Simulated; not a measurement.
# How long does HSE06 take for Ca7HF16?

The system is a supercell of composition Ca7HF16 with a charge of −1 per cell. A run at the HSE06 level (24 atoms, 1×1×1 shifted k mesh) finished in 6.9 s, on 8 threads of an Intel Xeon 6975P-C (Granite Rapids), building on an earlier run. Every run below took under ten seconds.

Cell: 24 atoms, edges of 7.795 Å, angles of 60°, 13.95 Å³ per atom. Single points with forces, run with an electronic-structure code. Settings: a 1×1×1 shifted k mesh; no spin polarisation. Each run used 8 threads of an Intel Xeon 6975P-C (Granite Rapids).
- LDA (plane waves to 420 eV with PAW (an earlier set)): 1.1 s; gap 6.90 eV, largest force 0.282 eV/Å
- PBE (plane waves to 550 eV with PAW (an earlier set)): 2.1 s; gap 7.25 eV, largest force 0.007 eV/Å
- r²SCAN (plane waves to 500 eV with PAW (an earlier set)): 2.5 s; gap 7.90 eV, largest force 0.165 eV/Å
- HSE06 (plane waves to 420 eV with PAW (an earlier set); started from an earlier run; also populations and analysis of states): 6.9 s; gap 9.33 eV, largest force 0.378 eV/Å

No ratio to PBE is drawn for r²SCAN or HSE06, since the runs differ in settings. From LDA to HSE06 the gap goes from 6.90 to 9.33 eV.

The HSE06 run was launched with `dft run input.yaml --threads 8 --pin off --max-ram 18841MiB --backend cpu --events-out ev --progress --plain --runs-dir out`.

Times are wall-clock times, each measured once on a host shared with other jobs, which makes it rough. The times of the program are those of a development build of December 2026. Gaps lie between the cell's highest filled and lowest empty level on the k mesh. The 1×1×1 mesh is coarse, and a denser one would cost more. The results hold for the settings shown, and need not be converged.
